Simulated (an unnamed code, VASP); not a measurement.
# Timings for KH9O5: PBE and r²SCAN

The system is a periodic cell of composition KH9O5. A run at the r²SCAN level (60 atoms, 3×2×3 k mesh) finished in 3.4 min in the unnamed code, on 1 thread of an Arm Neoverse V2.

Cell: 60 atoms, space group P2_1/c, edges of 7.158, 11.294 and 7.172 Å, angles of 90°, 99.2° and 90°, 9.54 Å³ per atom. Single points with forces, stress, populations and field gradients, computed with the unnamed code. Settings: a 3×2×3 k mesh; no spin polarisation. Each run used 1 thread of an Arm Neoverse V2.
- PBE (plane waves to 420 eV with PAW): 1.7 min; gap 4.73 eV, pressure 0.0 GPa, largest force 0.131 eV/Å
- r²SCAN (plane waves to 500 eV with PAW): 3.4 min; gap 5.20 eV, pressure −2.7 GPa, largest force 0.592 eV/Å

No cost ratio is given, since the runs differ in settings.

The cell is the same as above. Single point with forces, stress and field gradients, run with VASP 6.6.1. Settings: plane waves to 520 eV with PAW (H, K_sv, O); a 3×2×3 k mesh; no spin polarisation; r²SCAN. Result: gap 5.22 eV, pressure −2.7 GPa, largest force 0.503 eV/Å.

The forces show that the atoms are well away from equilibrium.

The r²SCAN (unnamed code) run was launched with `dft run input.yaml --threads 1 --pin off --max-ram 2560MiB --backend cpu --events-out ev --progress --plain --runs-dir out`.

Times are wall-clock times, each measured once on a host shared with other jobs, which makes it rough. The times of the unnamed code are those of a development build of December 2026. Gaps are read on the k mesh, which can miss the band edges. Results belong to these settings; their convergence is not shown here.
